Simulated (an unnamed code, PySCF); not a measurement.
WN2H2Cl2 at 14 levels of theory: results, times and hardware

WN2H2Cl2 (SMILES [NH]=[W](=[NH])([Cl])[Cl]) has 7 atoms, and is taken here as neutral and with spin multiplicity 1. A run at the CCSD(T)/def2-TZVPP level (230 basis functions) took 3.7 min in the unnamed code, on 4 threads of an Arm Neoverse V1.

Neighbour distances: W–Cl 2.28 Å, W–N 1.74 Å, N–H 1.01 Å. Single points, run with the unnamed code. Settings: core potential. Each one ran with 4 threads of an Arm Neoverse V1.

Method     Basis                       Energy (hartree)  Correlation energy (hartree)  HOMO–LUMO gap (eV)  Dipole (D)  Wall time  Notes
BLYP-D4    def2-TZVPP (230 functions)  −1098.44490       –                             3.77                –           2.9 s
revPBE-D4  def2-TZVPP (230 functions)  −1098.36255       –                             3.83                –           2.7 s
B97M-V     def2-TZVPP (230 functions)  −1098.20411       –                             4.29                –           11 s
r²SCAN-D4  def2-TZVPP (230 functions)  −1098.38779       –                             4.18                2.57        6.5 s      also forces
HSE06-D4   def2-TZVPP (230 functions)  −1098.00162       –                             5.10                –           4.2 s
LC-ωPBE    def2-TZVPP (230 functions)  −1098.13126       –                             10.67               –           3.2 s
PBE0-D4    def2-TZVPP (230 functions)  −1098.02279       –                             5.87                –           4.3 s
PBE-QIDH   def2-TZVPP (230 functions)  −1097.73932       –                             –                   –           7.5 s      12 frozen orbitals
MP2        def2-QZVPP (395 functions)  −1097.13616       −1.44599                      –                   –           21 s       12 frozen orbitals
RPA@PBE    def2-TZVPP (230 functions)  −1097.50141       −1.92103                      –                   –           5.5 s      12 frozen orbitals
CCSD(T)    def2-TZVPP (230 functions)  −1097.01977       −1.36129                      –                   –           3.7 min    12 frozen orbitals

At the same numerical settings on the same kind of machine, PBE-QIDH/def2-TZVPP took about 2.6 times as long as BLYP-D4/def2-TZVPP, RPA@PBE/def2-TZVPP about 1.9 times and CCSD(T)/def2-TZVPP about 78 times. No ratio to BLYP-D4/def2-TZVPP is drawn for r²SCAN-D4/def2-TZVPP or MP2/def2-QZVPP, since the runs differ in settings.

Neighbour distances: W–Cl 2.28 Å, W–N 1.74 Å, N–H 1.01 Å. Single points with forces, run with PySCF 2.14.0. Settings: core potential. Each one ran with 1 thread of an Intel Xeon at 2.5 GHz (Skylake/Cascade Lake).

Method  Basis                      Energy (hartree)  Correlation energy (hartree)  HOMO–LUMO gap (eV)  Dipole (D)  Notes
BP86    def2-SVP (106 functions)   −1098.20874       –                             3.92                2.71
HF      def2-SVP (106 functions)   −1095.17542       –                             12.64               2.96
B3LYP   def2-TZVP (188 functions)  −1098.50150       –                             5.41                2.62
MP2     def2-TZVP (188 functions)  −1096.88983       −1.24011                      –                   –           12 frozen orbitals

The CCSD(T)/def2-TZVPP run was launched with:
    dft run in.yaml --threads 4 --pin off --events-out ev --progress --plain --max-ram 10444MiB

Times are wall-clock times, each measured once on a host shared with other jobs, which makes it rough. The times of the unnamed code are those of a development build of December 2026. Unless noted, its times include a search for a lower state from other starts. Results belong to these settings; their convergence is not shown here.
